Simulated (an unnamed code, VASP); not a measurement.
# Mg2Al2Se5: results and run times by method

The system is a crystal of composition Mg2Al2Se5. A relaxation of cell and atoms at the r²SCAN+rVV10 level (9 atoms, 12×12×2 k mesh) finished in 89 s in the unnamed code, on 4 threads of an Arm Neoverse V2.

Starting cell: 9 atoms, space group P-3m1, edges of 3.870, 3.870 and 16.163 Å, angles of 90°, 90° and 120°, 23.29 Å³ per atom. Relaxation of cell and atoms, run with the unnamed code. Further output: fields on a grid. Settings: plane waves to 500 eV with PAW; a 12×12×2 k mesh; no spin polarisation. r²SCAN+rVV10 took 89 s on 4 threads of an Arm Neoverse V2. Result: relaxed volume 23.14 Å³/atom, gap 1.83 eV.

Another cell: 9 atoms, space group P-3m1, edges of 3.887, 3.887 and 16.336 Å, angles of 90°, 90° and 120°, 23.75 Å³ per atom. Single point with forces, stress and fields on a grid, computed with VASP 6.6.1. Settings: plane waves to 520 eV with PAW (Al, Mg_pv, Se); an 8×8×2 k mesh; no spin polarisation; PBEsol. Result: gap 1.14 eV, pressure −0.3 GPa, largest force 0.224 eV/Å.

The r²SCAN+rVV10 run was launched with `dft run input.yaml --threads 4 --pin off --max-ram 4608MiB --backend cpu --events-out ev --progress --plain --runs-dir out`.

Each time is the wall time of a single run on a shared host, where other jobs can slow it. The unnamed code was a development build of December 2026, and later builds may differ in speed. Gaps are read on the k mesh, which can miss the band edges. Results belong to these settings; their convergence is not shown here.
